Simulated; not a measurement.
# C2H5BSe: results and run times by method

C2H5BSe (SMILES CCB=[Se]) has 9 atoms, and is taken here as neutral and with spin multiplicity 3, which need not be its ground state. A run at the PBE0/def2-TZVPD level (213 basis functions) took 36 s, on 2 threads of an Intel Xeon Platinum 8488C (Sapphire Rapids).

Neighbour distances: B–Se 1.74 Å, C–C 1.53 Å, B–C 1.53 Å, C–H 1.10 Å. Single point, run with an electronic-structure code. Settings: def2-TZVPD (213 functions); unrestricted. PBE0 took 36 s on 2 threads of an Intel Xeon Platinum 8488C (Sapphire Rapids). Result: energy −2505.11925 hartree.

Another geometry was used too. Neighbour distances: B–Se 1.71 Å, C–C 1.54 Å, B–C 1.54 Å, C–H 1.09 Å. Single point, run with an electronic-structure code. Settings: def2-SVP (99 functions); unrestricted; no search from other starts. r²SCAN-D4 took 6.9 s on 2 threads of an Intel Xeon Platinum 8488C (Sapphire Rapids). Result: energy −2505.04994 hartree.

The PBE0/def2-TZVPD run was launched with `dft run input.yaml --threads 2 --pin off --max-ram 4350MiB --events-out events.jsonl --progress --plain --runs-dir runs`.

Times are wall-clock times, each measured once on a shared host, where other jobs can slow it. The times of the program are those of a development build of December 2026. Unless noted, its times include a search for a lower state from other starts. The results hold for the settings shown, and need not be converged.
